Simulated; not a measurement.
# Ga2N2H6Cl2 at 11 levels of theory: results, times and hardware

Ga2N2H6Cl2 has 12 atoms, and is taken here as neutral and with spin multiplicity 1. A run at the CCSD(T)/def2-TZVPP level (326 basis functions) needed 12 s, on one NVIDIA H100 GPU and 2 threads of an AMD EPYC 7R13 (Zen 3). Every run below took under a minute.

Neighbour distances include: Ga–Ga 2.91 Å, Ga–Cl 2.17 Å, Ga–N 2.00 Å, Ga–H 1.56 Å. Single points, computed with an electronic-structure code. Settings: def2-TZVPP (326 functions).

| Method | Energy (hartree) | Correlation energy (hartree) | HOMO–LUMO gap (eV) | Dipole (D) | Wall time | Hardware | Notes |
| --- | --- | --- | --- | --- | --- | --- | --- |
| BLYP-D4 | −4883.63733 | – | 5.78 | – | 4.9 s | 4 threads, Arm Neoverse V2 |  |
| revPBE-D4 | −4883.06760 | – | 5.93 | – | 4.4 s | 4 threads, Arm Neoverse V2 |  |
| B97M-V | −4882.54209 | – | 6.47 | – | 21 s | 4 threads, Arm Neoverse V2 |  |
| r²SCAN-D4 | −4883.39932 | – | 6.64 | 3.39 | 12 s | 4 threads, Arm Neoverse V2 | also forces |
| BHLYP-D4 | −4883.43764 | – | 9.88 | – | 12 s | 4 threads, Arm Neoverse V2 |  |
| HSE06-D4 | −4882.58417 | – | 7.21 | – | 12 s | 4 threads, Arm Neoverse V2 |  |
| PBE0-D4 | −4882.60733 | – | 7.97 | – | 10 s | 4 threads, Arm Neoverse V2 |  |
| B2PLYP | −4882.45632 | – | – | – | 16 s | 4 threads, Arm Neoverse V2 | 30 frozen orbitals |
| MP2 | −4879.48601 | −1.28050 | – | – | 12 s | 4 threads, Arm Neoverse V2 | 30 frozen orbitals |
| RPA@PBE | −4880.12654 | −2.02796 | – | – | 14 s | 4 threads, Arm Neoverse V2 | 30 frozen orbitals |
| CCSD(T) | −4879.58162 | −1.37611 | – | – | 12 s | 1 × NVIDIA H100 + 2 threads, AMD EPYC 7R13 (Zen 3) | 30 frozen orbitals |

With matching settings and hardware, B2PLYP took about 3.3 times as long as BLYP-D4, MP2 about 2.5 times and RPA@PBE about 2.9 times. No ratio to BLYP-D4 is drawn for r²SCAN-D4 or CCSD(T), since the runs differ in hardware or settings. MP2 gives 93 % of the correlation energy of CCSD(T).

The CCSD(T) run was launched with `dft run in.yaml --threads 2 --pin off --events-out ev --progress --plain --max-ram 32768MiB --backend cuda --devices 0, --max-vram 18GiB`.

Times are wall-clock times, each measured once on a shared host, where other jobs can slow it. Other jobs may have used the GPU too. The program was a development build of December 2026, and later builds may differ in speed. Unless noted, its times include a search for a lower state from other starts. Results belong to these settings; their convergence is not shown here.
